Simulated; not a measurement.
# Timings for NH4I: PBE, HSE06 and more

The system is a crystal of composition NH4I. A run at the HSE06 level (12 atoms, 4×4×4 k mesh) finished in 86 s, on one NVIDIA H100 GPU and 2 threads of an AMD EPYC 7R13 (Zen 3).

Cell: 12 atoms, space group P4/nmm, edges of 6.066, 6.066 and 4.318 Å, angles of 90°, 13.24 Å³ per atom. Single points with forces, stress and bands on a path, computed with an electronic-structure code. Settings: no spin polarisation. Hardware for each run: one NVIDIA H100 GPU and 2 threads of an AMD EPYC 7R13 (Zen 3).

| Method | Basis | k mesh | Gap (eV) | Pressure (GPa) | Largest force (eV/Å) | Wall time | Notes |
| --- | --- | --- | --- | --- | --- | --- | --- |
| PBE | PAW, 420 eV | 4×4×6 | 3.67 | 2.0 | 0.343 | 21 s |  |
| r²SCAN | PAW, 500 eV | 4×4×6 | 4.24 | 0.5 | 0.036 | 28 s |  |
| HSE06 | PAW, 420 eV | 4×4×4 | 4.71 | 0.7 | 0.091 | 86 s | also fields on a grid |
| PBE0 | PAW, 420 eV | 4×4×4 | 5.39 | 0.6 | 0.088 | 94 s | also fields on a grid |

No ratio to PBE is drawn for r²SCAN, HSE06 or PBE0, since the runs differ in settings.

Starting cell: 12 atoms, space group P4/nmm, edges of 6.073, 6.073 and 4.417 Å, angles of 90°, 13.58 Å³ per atom. Relaxations of cell and atoms, computed with an electronic-structure code. Settings: a 4×4×6 k mesh; no spin polarisation.

| Method | Basis | Relaxed volume (Å³/atom) | Gap (eV) | Wall time | Hardware | Notes |
| --- | --- | --- | --- | --- | --- | --- |
| PBEsol | PAW, 420 eV | 13.54 | 3.80 | 5.7 s | 8 threads, Intel Xeon Platinum 8488C (Sapphire Rapids) |  |
| r²SCAN+rVV10 | PAW, 500 eV | 13.24 | 4.16 | 65 s | 4 threads, Arm Neoverse N1 | also fields on a grid |

No ratio is drawn from the two times, since the runs differ in hardware and settings.

The r²SCAN+rVV10 run was launched with `dft run input.yaml --threads 4 --pin off --max-ram 4608MiB --backend cpu --events-out ev --progress --plain --runs-dir out`.

Each time is the wall time of a single run on a shared host, where other jobs can slow it. Other jobs may have used the GPU too. The program was a development build of December 2026, and later builds may differ in speed. Gaps are read on the k mesh, which can miss the band edges. The results hold for the settings shown, and need not be converged.
